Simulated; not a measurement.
C2H7FGaN at 11 levels of theory: results, times and hardware

C2H7FGaN (SMILES C[N]([GaH2])CF) has 12 atoms, and is taken here as neutral and with spin multiplicity 1. A run at the CCSD(T)/def2-TZVPP level (270 basis functions) took 3.5 min, on 4 threads of an Intel Xeon Platinum 8488C (Sapphire Rapids). Every run below took under five minutes.

Neighbour distances include: Ga–N 1.83 Å, C–F 1.40 Å, C–N 1.40 to 1.45 Å, Ga–H 1.56 Å. Single points, computed with an electronic-structure code. Each one ran with 4 threads of an Intel Xeon Platinum 8488C (Sapphire Rapids).

Method     Basis                       Energy (hartree)  Correlation energy (hartree)  HOMO–LUMO gap (eV)  Dipole (D)  Wall time  Notes
LDA        def2-TZVPP (270 functions)  −2155.09699       –                             3.92                –           1.6 s
revPBE-D4  def2-TZVPP (270 functions)  −2159.77352       –                             4.03                –           2.3 s
B97M-V     def2-TZVPP (270 functions)  −2159.55362       –                             4.35                –           8.5 s
r²SCAN-D4  def2-TZVPP (270 functions)  −2159.83425       –                             4.47                1.71        4.6 s      also forces
BHLYP-D4   def2-TZVPP (270 functions)  −2159.82765       –                             7.88                –           3.6 s
HSE06-D4   def2-TZVPP (270 functions)  −2159.44727       –                             5.22                –           3.6 s
PBE0-D4    def2-TZVPP (270 functions)  −2159.46031       –                             5.98                –           3.5 s
B2PLYP     def2-TZVPP (270 functions)  −2159.42706       –                             –                   –           6.5 s      13 frozen orbitals
MP2        def2-QZVPP (527 functions)  −2158.43879       −1.35118                      –                   –           24 s       13 frozen orbitals
RPA@PBE    def2-TZVPP (270 functions)  −2158.62236       −1.66473                      –                   –           4.9 s      13 frozen orbitals
CCSD(T)    def2-TZVPP (270 functions)  −2158.14835       −1.11234                      –                   –           3.5 min    13 frozen orbitals

At the same numerical settings on the same kind of machine, B2PLYP/def2-TZVPP took about 4.2 times as long as LDA/def2-TZVPP, RPA@PBE/def2-TZVPP about 3.1 times and CCSD(T)/def2-TZVPP about 130 times. No ratio to LDA/def2-TZVPP is drawn for r²SCAN-D4/def2-TZVPP or MP2/def2-QZVPP, since the runs differ in settings.

The CCSD(T)/def2-TZVPP run was launched with:
    dft run in.yaml --threads 4 --pin off --events-out ev --progress --plain --max-ram 10444MiB

Each time is the wall time of a single run on a host shared with other jobs, which makes it rough. The program was a development build of December 2026, and later builds may differ in speed. Unless noted, its times include a search for a lower state from other starts. The results hold for the settings shown, and need not be converged.
